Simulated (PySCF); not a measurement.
# The cost of calculations on C6H13BrO

C6H13BrO (SMILES COC(C)CC(C)Br) has 21 atoms, and is taken here as neutral and with spin multiplicity 1. A run at the PBE0/def2-SVP level (195 basis functions) needed 16 s in PySCF, on 1 thread of an Arm Neoverse V1. Every run below took under a minute.

Neighbour distances: C–Br 1.98 Å, C–O 1.40 to 1.42 Å, C–C 1.51 to 1.54 Å, C–H 1.09 to 1.11 Å. Single point, computed with PySCF 2.14.0 (with in-house routines). Settings: def2-SVP (195 functions); density fitting. PBE0 took 16 s on 1 thread of an Arm Neoverse V1. Result: energy −2884.63432 hartree, HOMO–LUMO gap 7.79 eV, dipole 3.28 D.

The geometry is the same as above. NMR calculation, computed with PySCF 2.14.0 (with in-house routines). Settings: 6-31G* (156 functions); density fitting. KT3 took 38 s on 1 thread of an Arm Neoverse V1. Result: mean C shielding 144.7 ppm, mean H shielding 30.13 ppm, HOMO–LUMO gap 5.18 eV.

Each time is the wall time of a single run on a host shared with other jobs, which makes it rough. Results belong to these settings; their convergence is not shown here.
